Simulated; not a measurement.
# The cost of calculations on C2H5BOS

C2H5BOS (SMILES CC(=O)BS) has 10 atoms, and is taken here as neutral and with spin multiplicity 3, which need not be its ground state. A run at the LC-ωPBE/aug-cc-pVDZ level (164 basis functions) took 18 s, on 4 threads of an Arm Neoverse V2.

Neighbour distances include: B–S 1.77 Å, C–O 1.22 Å, C–C 1.50 Å, B–C 1.58 Å. Single point with forces, computed with an electronic-structure code. Settings: aug-cc-pVDZ (164 functions); unrestricted. LC-ωPBE took 18 s on 4 threads of an Arm Neoverse V2. Result: energy −577.16569 hartree, dipole 1.91 D.

Another geometry was used too. Neighbour distances include: B–S 1.74 Å, C–O 1.19 Å, C–C 1.53 Å, B–C 1.57 Å. The geometry need not be a minimum. Single point with forces, run with an electronic-structure code. Settings: def2-SVP (99 functions); unrestricted. LDA took 1.4 s on 4 threads of an Arm Neoverse V2. Result: energy −574.17876 hartree, dipole 1.88 D.

The LC-ωPBE/aug-cc-pVDZ run was launched with `dft run in.yaml --threads 4 --pin off --events-out ev --progress --plain --max-ram 10444MiB`.

Each time is the wall time of a single run on a shared host, where other jobs can slow it. The times of the program are those of a development build of December 2026. Unless noted, its times include a search for a lower state from other starts. Results belong to these settings; their convergence is not shown here.
